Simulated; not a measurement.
# How long does CCSDT(Q) take for CHGa2?

CHGa2 has 4 atoms, and is taken here as neutral and with spin multiplicity 2. A run at the CCSDT(Q)/cc-pVTZ level (130 basis functions) finished in 47 s, on one NVIDIA H100 GPU and 2 threads of an AMD EPYC 7R13 (Zen 3). Every run below took under five minutes.

Neighbour distances: Ga–C 2.00 to 2.02 Å, Ga–H 1.62 Å. Single points, computed with an electronic-structure code.

| Method | Basis | Energy (hartree) | Correlation energy (hartree) | Wall time | Hardware | Notes |
| --- | --- | --- | --- | --- | --- | --- |
| LDA | cc-pVTZ (130 functions) | −3881.90890 | – | 2.8 s | 1 × NVIDIA H100 + 2 threads, AMD EPYC 7R13 (Zen 3) | unrestricted |
| PBE | cc-pVTZ (130 functions) | −3887.70229 | – | 3.7 s | 1 × NVIDIA H100 + 2 threads, AMD EPYC 7R13 (Zen 3) | unrestricted |
| r²SCAN | cc-pVTZ (130 functions) | −3888.28666 | – | 9.5 s | 1 × NVIDIA H100 + 2 threads, AMD EPYC 7R13 (Zen 3) | unrestricted |
| HF | cc-pVTZ (130 functions) | −3884.91709 | – | 47 s | 1 thread, AMD EPYC 7R13 (Zen 3) | unrestricted |
| B3LYP | cc-pVTZ (130 functions) | −3888.43975 | – | 3.0 s | 1 × NVIDIA H100 + 2 threads, AMD EPYC 7R13 (Zen 3) | unrestricted |
| PBE0 | cc-pVTZ (130 functions) | −3887.77699 | – | 3.8 s | 1 × NVIDIA H100 + 2 threads, AMD EPYC 7R13 (Zen 3) | unrestricted |
| ωB97M-V | cc-pVTZ (130 functions) | −3888.10743 | – | 6.5 s | 1 × NVIDIA H100 + 2 threads, AMD EPYC 7R13 (Zen 3) | unrestricted |
| B2PLYP | cc-pVTZ (130 functions) | −3887.46858 | – | 4.2 s | 1 × NVIDIA H100 + 2 threads, AMD EPYC 7R13 (Zen 3) | 29 frozen orbitals; unrestricted |
| RPA@PBE | cc-pVTZ (130 functions) | −3885.30231 | −0.47829 | 4.1 s | 1 × NVIDIA H100 + 2 threads, AMD EPYC 7R13 (Zen 3) | 29 frozen orbitals; unrestricted |
| MRCISD+Q(9,9) | cc-pVDZ (73 functions) | −3884.99231 | – | 69 s | 1 thread, Arm Neoverse V1 | frozen core; restricted open-shell |
| CCSD(T) | cc-pVTZ (130 functions) | −3885.17521 | −0.25812 | 13 s | 1 × NVIDIA H100 + 2 threads, AMD EPYC 7R13 (Zen 3) | 29 frozen orbitals; unrestricted |
| CCSDT(Q) | cc-pVTZ (130 functions) | −3885.18159 | −0.26450 | 47 s | 1 × NVIDIA H100 + 2 threads, AMD EPYC 7R13 (Zen 3) | 29 frozen orbitals; unrestricted |

No ratio to PBE/cc-pVTZ is drawn for the higher levels, because of different hardware or settings or searches for a lower state. ⟨S²⟩ of the unrestricted determinant reaches 1.70, against 0.75 for a pure spin state. CCSDT(Q)/cc-pVTZ lies 6.38 millihartree below CCSD(T)/cc-pVTZ. The T1 diagnostic reaches 0.092, so coupled cluster is less dependable here than usual.

The CCSDT(Q)/cc-pVTZ run was launched with `dft run in.yaml --threads 2 --pin off --events-out ev --progress --plain --max-ram 16896MiB --backend cuda --devices 0, --max-vram 18GiB`.

Each time is the wall time of a single run on a host shared with other jobs, which makes it rough. Other jobs may have used the GPU too. The times of the program are those of a development build of December 2026. Unless noted, its times include a search for a lower state from other starts. Results belong to these settings; their convergence is not shown here.
